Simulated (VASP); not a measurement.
How long does r²SCAN take for HgCdSeBr?

The system is a crystal of composition HgCdSeBr. A run at the r²SCAN level (16 atoms, 3×3×6 k mesh) finished in 24 min in VASP, with 1 MPI rank on an Intel Xeon (Emerald Rapids).

Cell: 16 atoms, space group Cmmm, edges of 9.263, 10.522 and 4.743 Å, angles of 90°, 90° and 63.9°, 25.94 Å³ per atom. Single point with forces and stress, computed with VASP 6.6.1. Settings: plane waves to 550 eV with PAW (Br, Cd, Hg, Se); a 3×3×6 k mesh; no spin polarisation. r²SCAN took 24 min with 1 MPI rank on an Intel Xeon (Emerald Rapids). Result: no gap, pressure 12.7 GPa, largest force 1.187 eV/Å.

The forces show that the atoms are well away from equilibrium. The time of r²SCAN includes a first step with PBE, which took 8.2 min.

Another cell: 16 atoms, space group Cmmm, edges of 9.246, 10.502 and 4.734 Å, angles of 90°, 90° and 63.9°, 25.80 Å³ per atom. Single point with forces and stress, computed with VASP 6.6.1. Settings: plane waves to 500 eV with PAW (Br, Cd, Hg, Se); a 4×4×7 k mesh; no spin polarisation. PBE took 17 min with 1 MPI rank on an Intel Xeon. Result: no gap, pressure 14.7 GPa, largest force 1.315 eV/Å.

The forces show that the atoms are well away from equilibrium.

Each step of the r²SCAN run was launched with:
    mpirun -np 1 vasp_std > vasp.out

Each time is the wall time of a single run on a host shared with other jobs, which makes it rough. The results hold for the settings shown, and need not be converged.
